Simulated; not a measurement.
# BeHgTe2 at 4 levels of theory: results, times and hardware

The system is a crystal of composition BeHgTe2. A run at the G₀W₀@PBE level (4 atoms, 4×4×4 k mesh) took 4.0 min, on 2 threads of an Arm Neoverse V1. Every run below took under five minutes.

Cell: 4 atoms, space group R3m, edges of 7.587 Å, angles of 32.9°, 28.73 Å³ per atom. Single points, run with an electronic-structure code. Settings: no spin polarisation.
- PBE (plane waves to 420 eV with PAW; 8×8×8 mesh; also forces, stress and bands on a path): 23 s on 2 threads of an Arm Neoverse N1; gap 0.45 eV, pressure 0.9 GPa, largest force 0.153 eV/Å
- r²SCAN (plane waves to 500 eV with PAW; 6×6×6 mesh; also forces and stress): 26 s on 2 threads of an Arm Neoverse N1; gap 0.82 eV, pressure 0.0 GPa, largest force 0.003 eV/Å
- HSE06 (plane waves to 420 eV with PAW; 4×4×4 mesh; also forces, stress and bands on a path): 91 s on 4 threads of an Arm Neoverse V1; gap 1.23 eV, pressure −0.3 GPa, largest force 0.048 eV/Å
- G₀W₀@PBE (plane waves to 420 eV with PAW; 4×4×4 mesh; 186 empty bands; screening to 80 eV; contour deformation): 4.0 min on 2 threads of an Arm Neoverse V1; gap 0.97 eV

No ratio to PBE is drawn for r²SCAN, HSE06 or G₀W₀@PBE, since the runs differ in hardware or settings. The 0.97 eV of G₀W₀@PBE is a quasiparticle gap; its starting point has 0.44 eV.

Starting cell: 4 atoms, space group R3m, edges of 7.635 Å, angles of 33°, 29.30 Å³ per atom. Relaxation of cell and atoms, run with an electronic-structure code. Settings: plane waves to 500 eV with PAW; a 6×6×6 k mesh; no spin polarisation. r²SCAN took 2.4 min on 2 threads of an Arm Neoverse N1. Result: relaxed volume 28.73 Å³/atom, gap 0.82 eV.

The G₀W₀@PBE run was launched with `dft run input.yaml --threads 2 --pin off --max-ram 3686MiB --backend cpu --events-out ev --progress --plain --runs-dir out`.

Times are wall-clock times, each measured once on a host shared with other jobs, which makes it rough. The program was a development build of December 2026, and later builds may differ in speed. Gaps are read on the k mesh, which can miss the band edges. The results hold for the settings shown, and need not be converged.
